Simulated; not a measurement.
# The cost of calculations on CClOSi

CClOSi (SMILES ClC1=[Si]O1) has 4 atoms, and is taken here as neutral and with spin multiplicity 2. A run at the r²SCAN-D4/def2-SVP level (64 basis functions) took 6.0 s, on 1 thread of an AMD EPYC (Zen 3).

Neighbour distances: C–Cl 1.72 Å, Si–O 1.70 Å, Si–C 1.88 Å, C–O 1.41 Å. Single points, computed with an electronic-structure code. Settings: unrestricted. Each one ran with 1 thread of an AMD EPYC (Zen 3).
- r²SCAN-D4 (def2-SVP, 64 functions; no search from other starts): 6.0 s; energy −862.47936 hartree
- HF (STO-3G, 28 functions): 0.72 s; energy −851.33268 hartree

No cost ratio is given, since the runs differ in settings.

The r²SCAN-D4/def2-SVP run was launched with `dft run input.yaml --threads 1 --pin off --max-ram 2610MiB --events-out events.jsonl --progress --plain --runs-dir runs`.

Times are wall-clock times, each measured once on a host shared with other jobs, which makes it rough. The program was a development build of December 2026, and later builds may differ in speed. Unless noted, its times include a search for a lower state from other starts. Results belong to these settings; their convergence is not shown here.
